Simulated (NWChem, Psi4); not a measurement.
# The cost of calculations on C2H3O

C2H3O has 6 atoms, and is taken here with a charge of +1 and with spin multiplicity 1. A run at the B3LYP/def2-TZVPP level (135 basis functions) finished in 29 s in NWChem, on 1 thread of an Intel Xeon 6975P-C (Granite Rapids).

Neighbour distances: C–O 1.23 Å, C–C 1.42 Å, C–H 1.08 to 1.11 Å. Single point, computed with NWChem 7.3.0. Settings: def2-TZVPP (135 functions). B3LYP took 29 s on 1 thread of an Intel Xeon 6975P-C (Granite Rapids). Result: energy −152.85508 hartree.

Another geometry was used too. Neighbour distances: C–O 1.23 Å, C–C 1.42 Å, C–H 1.09 to 1.11 Å. Single point, computed with Psi4 1.11. Settings: aug-cc-pVDZ (96 functions); density fitting; CAM-B3LYP-D3(BJ). Result: energy −152.73550 hartree, HOMO–LUMO gap 5.15 eV.

The B3LYP/def2-TZVPP run was launched with `nwchem work.nw > work.out`.

Each time is the wall time of a single run on a host shared with other jobs, which makes it rough. The results hold for the settings shown, and need not be converged.
